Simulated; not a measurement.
How long does r²SCAN take for MnCu2SnS4?

The system is a crystal of composition MnCu2SnS4. A relaxation of cell and atoms at the r²SCAN level (8 atoms, 10×10×10 k mesh) took 9.5 min, on 4 threads of an Intel Xeon Platinum 8375C (Ice Lake). Every run below took under ten minutes.

Starting cell: 8 atoms, space group I-42m, edges of 6.672 Å, angles of 131.3°, 131.3° and 71.4°, 20.53 Å³ per atom. Relaxations of cell and atoms, computed with an electronic-structure code. Further output: populations. Settings: a 10×10×10 k mesh; spin-polarised.

Method  Basis        Relaxed volume (Å³/atom)  Gap (eV)  Net moment (μB)  Wall time  Hardware                                                Notes
PBE     PAW, 420 eV  20.67                     none      4.89             8.9 min    2 threads, Intel Xeon Platinum 8488C (Sapphire Rapids)  also fields on a grid
PBEsol  PAW, 420 eV  19.57                     none      4.79             6.7 min    4 threads, Intel Xeon Platinum 8375C (Ice Lake)
r²SCAN  PAW, 500 eV  20.32                     0.17      5.00             9.5 min    4 threads, Intel Xeon Platinum 8375C (Ice Lake)

No ratio to PBE is drawn for r²SCAN, since the runs differ in hardware and settings.

The r²SCAN run was launched with:
    dft run input.yaml --threads 4 --pin off --max-ram 10240MiB --backend cpu --events-out ev --progress --plain --runs-dir out

Each time is the wall time of a single run on a host shared with other jobs, which makes it rough. The times of the program are those of a development build of December 2026. With spin, its times can include a search for a lower state. Gaps are read on the k mesh, which can miss the band edges. Some runs may not have reached the lowest state. Results belong to these settings; their convergence is not shown here.
